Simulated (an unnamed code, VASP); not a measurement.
# The cost of calculations on CdSe2

The system is a crystal of composition CdSe2. A relaxation of cell and atoms at the r²SCAN+rVV10 level (6 atoms, 4×4×6 k mesh) took 52 min in VASP, with 1 MPI rank on an Intel Xeon.

Starting cell: 6 atoms, space group Pnnm, edges of 5.310, 6.646 and 4.215 Å, angles of 90°, 24.79 Å³ per atom. Relaxation of cell and atoms, run with VASP 6.6.1. Settings: plane waves to 550 eV with PAW (Cd, Se); a 4×4×6 k mesh; no spin polarisation. r²SCAN+rVV10 took 52 min with 1 MPI rank on an Intel Xeon. Result: relaxed volume 25.24 Å³/atom, gap 0.49 eV.

The time of r²SCAN+rVV10 includes a first relaxation with PBE, which took 10 min.

Starting cell: 6 atoms, space group P1, edges of 5.274, 6.672 and 4.263 Å, angles of 89.1°, 88.6° and 90.5°, 24.99 Å³ per atom. Relaxation of cell and atoms, computed with the unnamed code. Settings: plane waves to 420 eV with PAW; a 4×4×4 k mesh; no spin polarisation; PBEsol. Result: relaxed volume 24.82 Å³/atom, gap 0.03 eV.

Each step of the r²SCAN+rVV10 run was launched with `mpirun -np 1 vasp_std > vasp.out`.

Times are wall-clock times, each measured once on a host shared with other jobs, which makes it rough. Gaps are read on the k mesh, which can miss the band edges. The results hold for the settings shown, and need not be converged.
